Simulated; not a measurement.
# How long does CCSDT(Q) take for Ga2HO?

Ga2HO has 4 atoms, and is taken here as neutral and with spin multiplicity 6, which need not be its ground state. A run at the CCSDT(Q)/cc-pVDZ level (73 basis functions) took 3.0 min, on 1 thread of an Arm Neoverse V1.

Neighbour distances: Ga–Ga 2.68 Å, Ga–O 1.80 to 1.93 Å, Ga–H 1.60 Å. Single points, run with an electronic-structure code. Settings: cc-pVDZ (73 functions). Each one ran with 1 thread of an Arm Neoverse V1.

| Method | Energy (hartree) | Correlation energy (hartree) | Dipole (D) | Wall time | Notes |
| --- | --- | --- | --- | --- | --- |
| PBE | −3924.54597 | – | – | 7.5 s | unrestricted |
| r²SCAN | −3925.15937 | – | 0.94 | 15 s | unrestricted; also forces |
| HF | −3921.70567 | – | – | 7.5 s | unrestricted |
| B3LYP | −3925.29990 | – | – | 8.0 s | unrestricted |
| CAM-B3LYP | −3925.40789 | – | – | 9.5 s | unrestricted |
| ωB97M-V | −3924.97113 | – | 0.72 | 49 s | unrestricted; also forces |
| B2PLYP | −3924.30653 | – | – | 8.0 s | 29 frozen orbitals; unrestricted |
| RPA@PBE | −3922.05361 | −0.43875 | – | 13 s | 29 frozen orbitals; unrestricted |
| SC-NEVPT2(13,11) | −3921.89787 | – | – | 16 s | frozen core; restricted open-shell |
| CCSD(T) | −3921.94669 | −0.24103 | – | 31 s | 29 frozen orbitals; unrestricted; also forces |
| CCSDT(Q) | −3921.94878 | −0.24309 | – | 3.0 min | 29 frozen orbitals; unrestricted |

No ratio to PBE is drawn for the higher levels, because of different settings or searches for a lower state.

The CCSDT(Q) run was launched with `dft run in.yaml --threads 1 --pin off --events-out ev --progress --plain --max-ram 2393MiB`.

Times are wall-clock times, each measured once on a shared host, where other jobs can slow it. The program was a development build of December 2026, and later builds may differ in speed. Unless noted, its times include a search for a lower state from other starts. The results hold for the settings shown, and need not be converged.
